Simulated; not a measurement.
# The cost of calculations on BGeP

BGeP has 3 atoms, and is taken here with a charge of +1 and with spin multiplicity 4, which need not be its ground state. A run at the CCSDT(Q)/cc-pVTZ level (107 basis functions) finished in 95 s, on one NVIDIA H100 GPU and 2 threads of an AMD EPYC 7R13 (Zen 3). Every run below took under five minutes.

Neighbour distances: Ge–P 2.24 Å, B–Ge 2.18 Å, B–P 1.79 Å. Single points, run with an electronic-structure code.

| Method | Basis | Energy (hartree) | Correlation energy (hartree) | Wall time | Hardware | Notes |
| --- | --- | --- | --- | --- | --- | --- |
| PBE | cc-pVTZ (107 functions) | −2442.31135 | – | 16 s | 1 × NVIDIA H100 + 2 threads, AMD EPYC 7R13 (Zen 3) | unrestricted |
| revPBE | cc-pVTZ (107 functions) | −2442.59646 | – | 16 s | 1 × NVIDIA H100 + 2 threads, AMD EPYC 7R13 (Zen 3) | unrestricted |
| r²SCAN | cc-pVTZ (107 functions) | −2442.76878 | – | 6.0 s | 1 × NVIDIA H100 + 2 threads, AMD EPYC 7R13 (Zen 3) | unrestricted |
| HF | cc-pVTZ (107 functions) | −2440.45479 | – | 9.0 s | 1 thread, AMD EPYC 7R13 (Zen 3) | unrestricted |
| B3LYP | cc-pVTZ (107 functions) | −2442.87627 | – | 6.0 s | 1 × NVIDIA H100 + 2 threads, AMD EPYC 7R13 (Zen 3) | unrestricted |
| PBE0 | cc-pVTZ (107 functions) | −2442.39120 | – | 7.0 s | 1 × NVIDIA H100 + 2 threads, AMD EPYC 7R13 (Zen 3) | unrestricted |
| ωB97M-V | cc-pVTZ (107 functions) | −2442.66812 | – | 12 s | 1 × NVIDIA H100 + 2 threads, AMD EPYC 7R13 (Zen 3) | unrestricted |
| B2PLYP | cc-pVTZ (107 functions) | −2442.25707 | – | 9.0 s | 1 × NVIDIA H100 + 2 threads, AMD EPYC 7R13 (Zen 3) | 20 frozen orbitals; unrestricted |
| RPA@PBE | cc-pVTZ (107 functions) | −2440.89466 | −0.47952 | 14 s | 1 × NVIDIA H100 + 2 threads, AMD EPYC 7R13 (Zen 3) | 20 frozen orbitals; unrestricted |
| SC-NEVPT2(3,9) | 6-31G (51 functions) | −2440.10984 | – | 15 s | 1 thread, Arm Neoverse V2 | frozen core; restricted open-shell |
| CCSD(T) | cc-pVTZ (107 functions) | −2440.75603 | −0.30124 | 34 s | 1 × NVIDIA H100 + 2 threads, AMD EPYC 7R13 (Zen 3) | 20 frozen orbitals; unrestricted |
| CCSDT(Q) | cc-pVTZ (107 functions) | −2440.75969 | −0.30489 | 95 s | 1 × NVIDIA H100 + 2 threads, AMD EPYC 7R13 (Zen 3) | 20 frozen orbitals; unrestricted |

No ratio to PBE/cc-pVTZ is drawn for the higher levels, because of different hardware or settings or searches for a lower state. CCSDT(Q)/cc-pVTZ lies 3.66 millihartree below CCSD(T)/cc-pVTZ. A busy host probably lengthened several of these runs.

The CCSDT(Q)/cc-pVTZ run was launched with `dft run in.yaml --threads 2 --pin off --events-out ev --progress --plain --max-ram 24576MiB --backend cuda --devices 0, --max-vram 18GiB`.

Each time is the wall time of a single run on a shared host, where other jobs can slow it. Other jobs may have used the GPU too. The program was a development build of December 2026, and later builds may differ in speed. Unless noted, its times include a search for a lower state from other starts. The results hold for the settings shown, and need not be converged.
